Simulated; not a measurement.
How long does r²SCAN take for C2H3MgNaO?

C2H3MgNaO has 8 atoms, and is taken here as neutral and with spin multiplicity 1. A run at the r²SCAN-D4/def2-SVP level (90 basis functions) took 5.1 s, on 1 thread of an Intel Xeon at 2.5 GHz (Skylake/Cascade Lake). Every run below took under ten seconds.

Neighbour distances include: Na–Mg 2.67 Å, Mg–O 2.07 Å, Mg–C 2.12 Å, C–O 1.26 Å. Single points, computed with an electronic-structure code. Each run used 1 thread of an Intel Xeon at 2.5 GHz (Skylake/Cascade Lake).

Method     Basis                    Energy (hartree)  Wall time  Notes
r²SCAN-D4  def2-SVP (90 functions)  −515.19819        5.1 s      no search from other starts
HF         STO-3G (36 functions)    −507.19936        0.73 s

No ratio is drawn from the two times, since the runs differ in settings.

The r²SCAN-D4/def2-SVP run was launched with:
    dft run input.yaml --threads 1 --pin off --max-ram 2610MiB --events-out events.jsonl --progress --plain --runs-dir runs

Each time is the wall time of a single run on a shared host, where other jobs can slow it. The program was a development build of December 2026, and later builds may differ in speed. Unless noted, its times include a search for a lower state from other starts. Results belong to these settings; their convergence is not shown here.
